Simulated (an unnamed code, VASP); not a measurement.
# How long does HSE06 take for Si32C31?

The system is a supercell of composition Si32C31 with a charge of +2 per cell. A run at the HSE06 level (63 atoms, 1×1×1 shifted k mesh) needed 15 s in the unnamed code, on one NVIDIA GB300 GPU and 8 threads of an Arm Neoverse V2.

Cell: 63 atoms, edges of 8.714 Å, angles of 90°, 10.50 Å³ per atom. Single point with forces, populations and analysis of states, run with the unnamed code. Settings: plane waves to 420 eV with PAW; a 1×1×1 shifted k mesh; no spin polarisation; symmetry off. HSE06 took 15 s on one NVIDIA GB300 GPU and 8 threads of an Arm Neoverse V2. Result: largest force 0.189 eV/Å.

At one k point in this cell, the results of HSE06 may be off.

The cell is the same as above. Single point with forces and stress, run with VASP 6.6.1. Settings: plane waves to 520 eV with PAW (C, Si); a 1×1×1 shifted k mesh; no spin polarisation; symmetry off; PBEsol. Result: largest force 0.189 eV/Å.

A busy host probably lengthened the run of PBEsol.

The HSE06 run was launched with `dft run in.yaml --threads 8 --pin off --max-ram 118750MiB --runs-dir r --events-out ev --progress --plain --backend cuda --devices 0,`.

Each time is the wall time of a single run on a shared host, where other jobs can slow it. Other jobs may have used the GPU too. The times of the unnamed code are those of a development build of December 2026. The 1×1×1 mesh is coarse, and a denser one would cost more. Results belong to these settings; their convergence is not shown here.
